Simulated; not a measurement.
# Timings for Sn3Br6: PBE and r²SCAN

Sn3Br6 has 9 atoms, and is taken here as neutral and with spin multiplicity 3, which need not be its ground state. A run at the r²SCAN-D4/def2-SVP level (270 basis functions) took 52 s, on 4 threads of an Arm Neoverse V2, building on an earlier run.

Neighbour distances: Sn–Br 2.57 to 3.23 Å. Single points, run with an electronic-structure code. Settings: def2-SVP (270 functions); unrestricted; no search from other starts; core potential. Each one ran with 4 threads of an Arm Neoverse V2.

| Method | Energy (hartree) | Wall time | Notes |
| --- | --- | --- | --- |
| PBE-D4 | −16083.97077 | 29 s |  |
| r²SCAN-D4 | −16086.46122 | 52 s | started from an earlier run |

No ratio is drawn from the two times, since the runs differ in settings.

The r²SCAN-D4 run was launched with `dft run in.yaml --threads 4 --pin off --events-out ev --progress --plain --max-ram 6963MiB`.

Times are wall-clock times, each measured once on a shared host, where other jobs can slow it. The times of the program are those of a development build of December 2026. The results hold for the settings shown, and need not be converged.
